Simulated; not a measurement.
# What PBEsol and HSE06 cost for InAl7N8

The system is a periodic cell of composition InAl7N8. A run at the HSE06 level (96 atoms, 1×1×1 k mesh) needed 4.7 min, on 7 threads of an Arm Neoverse V2. Every run below took under five minutes.

Cell: 96 atoms, space group P1, edges of 9.487, 10.952 and 10.167 Å, angles of 90°, 11.00 Å³ per atom. Single point with forces, populations and analysis of states, computed with an electronic-structure code. Settings: plane waves to 420 eV with PAW; a 1×1×1 k mesh; no spin polarisation. HSE06 took 4.7 min on 7 threads of an Arm Neoverse V2. Result: gap 4.49 eV, largest force 0.160 eV/Å.

Starting cell: 96 atoms, space group P1, edges of 9.494, 10.962 and 10.142 Å, angles of 90°, 11.00 Å³ per atom. Relaxation of the atoms and part of the cell, computed with an electronic-structure code. Further output: populations. Settings: plane waves to 420 eV with PAW; a 1×1×1 shifted k mesh; no spin polarisation; symmetry off. PBEsol took 1.7 min on 7 threads of an Arm Neoverse V2. Result: relaxed volume 11.00 Å³/atom, gap 3.96 eV.

The HSE06 run was launched with `dft run in.yaml --threads 7 --pin off --max-ram 26600MiB --runs-dir r --events-out ev --progress --plain`.

Each time is the wall time of a single run on a host shared with other jobs, which makes it rough. The program was a development build of December 2026, and later builds may differ in speed. Gaps are read on the k mesh, which can miss the band edges. Results belong to these settings; their convergence is not shown here.
